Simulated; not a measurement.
# The cost of calculations on C4H10GeS

C4H10GeS (SMILES [GeH3][S]CC1CC1) has 16 atoms, and is taken here as neutral and with spin multiplicity 1. A run at the r²SCAN-D4/def2-SVP level (156 basis functions) finished in 2.3 s, on 4 threads of an Arm Neoverse V1. Every run below took under ten seconds.

Neighbour distances include: Ge–S 2.20 Å, C–S 1.84 Å, C–C 1.50 Å, Ge–H 1.49 to 1.51 Å. Single points, run with an electronic-structure code. Each one ran with 4 threads of an Arm Neoverse V1.

| Method | Basis | Energy (hartree) | Wall time | Notes |
| --- | --- | --- | --- | --- |
| r²SCAN-D4 | def2-SVP (156 functions) | −2632.98748 | 2.3 s | no search from other starts |
| HF | STO-3G (57 functions) | −2600.38595 | 0.26 s |  |

No cost ratio is given, since the runs differ in settings.

The r²SCAN-D4/def2-SVP run was launched with `dft run input.yaml --threads 4 --pin off --max-ram 7830MiB --events-out events.jsonl --progress --plain --runs-dir runs`.

Times are wall-clock times, each measured once on a shared host, where other jobs can slow it. The times of the program are those of a development build of December 2026. Unless noted, its times include a search for a lower state from other starts. Results belong to these settings; their convergence is not shown here.
